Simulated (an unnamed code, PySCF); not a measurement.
# The cost of calculations on C5H7NSi

C5H7NSi (SMILES C=CC(C#N)=C[SiH3]) has 14 atoms, and is taken here as neutral and with spin multiplicity 1.

Neighbour distances include: Si–C 1.89 Å, C–N 1.15 Å, C–C 1.33 to 1.46 Å, Si–H 1.46 Å. Single points, run with the unnamed code. Each run used 2 threads of an Intel Xeon Platinum 8488C (Sapphire Rapids).
- r²SCAN-D4 (def2-SVP, 137 functions; no search from other starts): 2.2 s; energy −538.46769 hartree, HOMO–LUMO gap 3.78 eV
- HF (STO-3G, 46 functions): 0.30 s; energy −530.35391 hartree

No ratio is drawn from the two times, since the runs differ in settings.

Another geometry was used too. Neighbour distances include: Si–C 1.88 Å, C–N 1.15 Å, C–C 1.33 to 1.46 Å, Si–H 1.46 to 1.47 Å. NMR calculation with field gradients, computed with PySCF 2.14.0 (with in-house routines). Settings: pcSseg-1 (161 functions); density fitting; PBE0. Result: mean C shielding 50.3 ppm, mean H shielding 26.17 ppm, HOMO–LUMO gap 5.42 eV.

The r²SCAN-D4/def2-SVP run was launched with `dft run input.yaml --threads 2 --pin off --max-ram 5220MiB --events-out events.jsonl --progress --plain --runs-dir runs`.

Times are wall-clock times, each measured once on a shared host, where other jobs can slow it. The unnamed code was a development build of December 2026, and later builds may differ in speed. Unless noted, its times include a search for a lower state from other starts. The results hold for the settings shown, and need not be converged.
